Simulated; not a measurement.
# Timings for C34H34O8S4Si2: PBE, PBE0 and more

C34H34O8S4Si2 (SMILES C[Si](C)(C)C#Cc1sc(-c2sc(-c3sc(-c4sc(C#C[Si](C)(C)C)c5c4OCCO5)c4c3OCCO4)c3c2OCCO3)c2c1OCCO2) has 82 atoms, and is taken here as neutral and with spin multiplicity 1. A run at the PBE0-D4/def2-SVP level (866 basis functions) needed 12 s, on one NVIDIA H100 GPU and 4 threads of an AMD EPYC 7R13 (Zen 3), building on an earlier run. Every run below took under a minute.

Neighbour distances include: C–S 1.76 to 1.77 Å, Si–C 1.84 to 1.89 Å, C–O 1.36 to 1.43 Å, C–C 1.24 to 1.52 Å. Single points, run with an electronic-structure code. Settings: def2-SVP (866 functions); no search from other starts; density fitting; started from an earlier run. Each one ran with one NVIDIA H100 GPU and 4 threads of an AMD EPYC 7R13 (Zen 3).
- PBE-D4: 8.0 s; energy −4084.33232 hartree, HOMO–LUMO gap 1.58 eV
- r²SCAN-D4 (also forces): 9.5 s; energy −4086.29091 hartree, HOMO–LUMO gap 1.70 eV, dipole 5.42 D
- PBE0-D4: 12 s; energy −4084.60296 hartree, HOMO–LUMO gap 2.83 eV

No ratio to PBE-D4 is drawn for r²SCAN-D4 or PBE0-D4, because of different settings or a start from an earlier run.

The PBE0-D4 run was launched with `dft run in.yaml --threads 4 --pin off --events-out ev --progress --plain --max-ram 66560MiB --backend cuda --devices 0, --max-vram 37GiB`.

Times are wall-clock times, each measured once on a host shared with other jobs, which makes it rough. Other jobs may have used the GPU too. The times of the program are those of a development build of December 2026. The results hold for the settings shown, and need not be converged.
